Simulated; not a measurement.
# Timings for Li63LaO32: PBEsol and HSE06

The system is a supercell of composition Li63LaO32 with a charge of +2 per cell. A run at the HSE06 level (96 atoms, 1×1×1 shifted k mesh) needed 3.3 min, on 7 threads of an Arm Neoverse V2.

Cell: 96 atoms, edges of 9.160 Å, angles of 90°, 8.01 Å³ per atom. Single point with forces, populations and analysis of states, computed with an electronic-structure code. Settings: plane waves to 420 eV with PAW; a 1×1×1 shifted k mesh; no spin polarisation; symmetry off. HSE06 took 3.3 min on 7 threads of an Arm Neoverse V2. Result: gap 6.21 eV, largest force 0.125 eV/Å.

Starting cell: 96 atoms, edges of 9.160 Å, angles of 90°, 8.01 Å³ per atom. Its atoms' positions may differ from those above. Relaxation of the atoms, run with an electronic-structure code. Further output: populations. Settings: plane waves to 420 eV with PAW; a 1×1×1 shifted k mesh; no spin polarisation; symmetry off. PBEsol took 36 s on 7 threads of an Arm Neoverse V2. Result: gap 4.24 eV.

The HSE06 run was launched with `dft run in.yaml --threads 7 --pin off --max-ram 13300MiB --runs-dir r --events-out ev --progress --plain`.

Times are wall-clock times, each measured once on a shared host, where other jobs can slow it. The times of the program are those of a development build of December 2026. Gaps lie between the cell's highest filled and lowest empty level on the k mesh. Results belong to these settings; their convergence is not shown here.
